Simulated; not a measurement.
# How long does HSE06 take for KH?

The system is a crystal of composition KH. A run at the HSE06 level (6 atoms, 4×4×4 k mesh) needed 4.0 min, on 4 threads of an Arm Neoverse V1.

Cell: 6 atoms, space group Pm, edges of 5.714, 4.025 and 7.088 Å, angles of 90°, 113.7° and 90°, 24.87 Å³ per atom. Single points with forces and stress, computed with an electronic-structure code. Settings: plane waves to 420 eV with PAW; a 4×4×4 k mesh; no spin polarisation. Hardware for each run: 4 threads of an Arm Neoverse V1.

| Method | Gap (eV) | Pressure (GPa) | Largest force (eV/Å) | Wall time | Notes |
| --- | --- | --- | --- | --- | --- |
| PBE | 3.20 | 0.0 | 0.003 | 3.0 s |  |
| HSE06 | 4.17 | −0.1 | 0.013 | 4.0 min | also bands on a path, DOS, populations and fields on a grid |

No cost ratio is given, since the runs differ in settings. From PBE to HSE06 the gap goes from 3.20 to 4.17 eV.

The HSE06 run was launched with `dft run input.yaml --threads 4 --pin off --max-ram 8192MiB --backend cpu --events-out ev --progress --plain --runs-dir out`.

Each time is the wall time of a single run on a shared host, where other jobs can slow it. The times of the program are those of a development build of December 2026. Gaps are read on the k mesh, which can miss the band edges. The results hold for the settings shown, and need not be converged.
